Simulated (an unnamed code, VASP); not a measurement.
# How long does r²SCAN take for Cu22?

The system is an interface cell of composition Cu22. A relaxation of the atoms and part of the cell at the r²SCAN+rVV10 level (22 atoms, 10×4×4 k mesh) finished in 3.6 min in the unnamed code, on one NVIDIA H100 GPU and 2 threads of an AMD EPYC 7R13 (Zen 3).

Starting cell: 22 atoms, edges of 2.520, 7.560 and 14.734 Å, angles of 90°. Relaxation of the atoms and part of the cell, run with the unnamed code. Settings: plane waves to 500 eV with PAW (an earlier set); a 10×4×4 k mesh; no spin polarisation. r²SCAN+rVV10 took 3.6 min on one NVIDIA H100 GPU and 2 threads of an AMD EPYC 7R13 (Zen 3). Result: no gap.

Another structure of this composition: 22 atoms, edges of 2.566, 7.698 and 13.291 Å, angles of 90°. Single point with forces and stress, run with VASP 6.6.1. Settings: plane waves to 520 eV with PAW (Cu); a 14×6×5 k mesh; no spin polarisation; PBE-D3(BJ). Result: no gap, largest force 0.008 eV/Å.

Times are wall-clock times, each measured once on a shared host, where other jobs can slow it. Other jobs may have used the GPU too. The unnamed code was a development build of December 2026, and later builds may differ in speed. Results belong to these settings; their convergence is not shown here.
